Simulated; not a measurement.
# Timings for C2H4FGe: HF and r²SCAN

C2H4FGe (SMILES [CH2+][CH2][Ge][F]) has 8 atoms, and is taken here with a charge of +1 and with spin multiplicity 3, which need not be its ground state. A run at the r²SCAN-D4/def2-SVP level (94 basis functions) took 2.6 s, on 2 threads of an Arm Neoverse V1.

Neighbour distances: Ge–F 1.74 Å, Ge–C 2.29 Å, C–C 1.42 Å, C–H 1.08 to 1.11 Å. Single points, computed with an electronic-structure code. Settings: unrestricted. Hardware for each run: 2 threads of an Arm Neoverse V1.

| Method | Basis | Energy (hartree) | Wall time | Notes |
| --- | --- | --- | --- | --- |
| r²SCAN-D4 | def2-SVP (94 functions) | −2254.60136 | 2.6 s | no search from other starts |
| HF | STO-3G (37 functions) | −2226.62579 | 0.30 s |  |

No cost ratio is given, since the runs differ in settings.

The r²SCAN-D4/def2-SVP run was launched with `dft run input.yaml --threads 2 --pin off --max-ram 4350MiB --events-out events.jsonl --progress --plain --runs-dir runs`.

Times are wall-clock times, each measured once on a host shared with other jobs, which makes it rough. The times of the program are those of a development build of December 2026. Unless noted, its times include a search for a lower state from other starts. The results hold for the settings shown, and need not be converged.
